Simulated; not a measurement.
# What r²SCAN and CCSD(T) cost for C4H5BrO2S

C4H5BrO2S (SMILES CSC(Br)=COC=O) has 13 atoms, and is taken here as neutral and with spin multiplicity 1. A run at the CCSD(T)/def2-SVP level (159 basis functions) finished in 81 s, on 4 threads of an Arm Neoverse V1. Every run below took under five minutes.

Neighbour distances include: C–Br 1.92 Å, C–S 1.74 to 1.82 Å, C–O 1.20 to 1.37 Å, C–C 1.35 Å. Single points, computed with an electronic-structure code. Hardware for each run: 4 threads of an Arm Neoverse V1.

| Method | Basis | Energy (hartree) | Correlation energy (hartree) | Wall time | Notes |
| --- | --- | --- | --- | --- | --- |
| MP2 | def2-TZVPP (346 functions) | −3275.71291 | −1.55989 | 16 s | 20 frozen orbitals |
| CCSD(T) | def2-SVP (159 functions) | −3274.68729 | −1.34803 | 81 s | 20 frozen orbitals |

No ratio is drawn from the two times, since the runs differ in settings.

Another geometry was used too. Neighbour distances include: C–Br 1.89 Å, C–S 1.76 to 1.82 Å, C–O 1.19 to 1.38 Å, C–C 1.34 Å. Single point, computed with an electronic-structure code. Settings: def2-SVP (159 functions); no search from other starts. r²SCAN-D4 took 2.7 s on 4 threads of an Arm Neoverse V1. Result: energy −3277.33879 hartree.

The CCSD(T)/def2-SVP run was launched with `dft run input.yaml --threads 4 --pin off --max-ram 7830MiB --events-out events.jsonl --progress --plain --runs-dir runs`.

Each time is the wall time of a single run on a host shared with other jobs, which makes it rough. The program was a development build of December 2026, and later builds may differ in speed. Unless noted, its times include a search for a lower state from other starts. Results belong to these settings; their convergence is not shown here.
